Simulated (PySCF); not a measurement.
# How long does PBE0 take for C7H15B?

C7H15B (SMILES C=C(C)CCB(C)C) has 23 atoms, and is taken here as neutral and with spin multiplicity 1. An NMR calculation at the PBE0/pcSseg-1 level (211 basis functions) took 2.5 min in PySCF, on 1 thread of an Intel Xeon at 2.5 GHz. Every run below took under five minutes.

Neighbour distances: C–C 1.34 to 1.53 Å, B–C 1.57 to 1.58 Å, C–H 1.09 to 1.11 Å. NMR calculations, run with PySCF 2.14.0 (with in-house routines). Settings: pcSseg-1 (211 functions); density fitting. Each run used 1 thread of an Intel Xeon at 2.5 GHz.

| Method | Mean C shielding (ppm) | Mean H shielding (ppm) | HOMO–LUMO gap (eV) | Wall time | Notes |
| --- | --- | --- | --- | --- | --- |
| PBE0 | 127.3 | 29.51 | 6.73 | 2.5 min | also field gradients and fields on a grid |
| ωB97X-D | 127.9 | 29.67 | 10.47 | 2.3 min |  |

No cost ratio is given, since the runs differ in settings.

Times are wall-clock times, each measured once on a shared host, where other jobs can slow it. Results belong to these settings; their convergence is not shown here.
